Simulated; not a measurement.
# What PBE and CCSD(T) cost for CH4SSn

CH4SSn has 7 atoms, and is taken here as neutral and with spin multiplicity 1. A run at the CCSD(T)/def2-TZVPP level (179 basis functions) finished in 91 s, on 2 threads of an Arm Neoverse V1.

Neighbour distances: Sn–C 1.97 Å, C–S 1.67 Å, Sn–H 1.70 to 1.72 Å, S–H 1.36 to 1.39 Å. Single points, computed with an electronic-structure code. Settings: def2-TZVPP (179 functions); core potential. Each one ran with 2 threads of an Arm Neoverse V1.
- PBE-D4: 3.0 s; energy −652.63191 hartree
- r²SCAN-D4: 6.5 s; energy −652.88071 hartree
- B3LYP-D4: 4.6 s; energy −652.95179 hartree
- PBE0-D4: 4.8 s; energy −652.66746 hartree, HOMO–LUMO gap 3.87 eV
- ωB97M-V: 13 s; energy −652.74058 hartree
- CCSD(T) (10 frozen orbitals): 91 s; energy −651.64283 hartree, correlation energy −0.75082 hartree

At the same numerical settings on the same kind of machine, r²SCAN-D4 took about 2.2 times as long as PBE-D4, ωB97M-V about 4.4 times and CCSD(T) about 31 times.

The CCSD(T) run was launched with `dft run in.yaml --threads 2 --pin off --events-out ev --progress --plain --max-ram 4352MiB`.

Times are wall-clock times, each measured once on a shared host, where other jobs can slow it. The program was a development build of December 2026, and later builds may differ in speed. Unless noted, its times include a search for a lower state from other starts. Results belong to these settings; their convergence is not shown here.
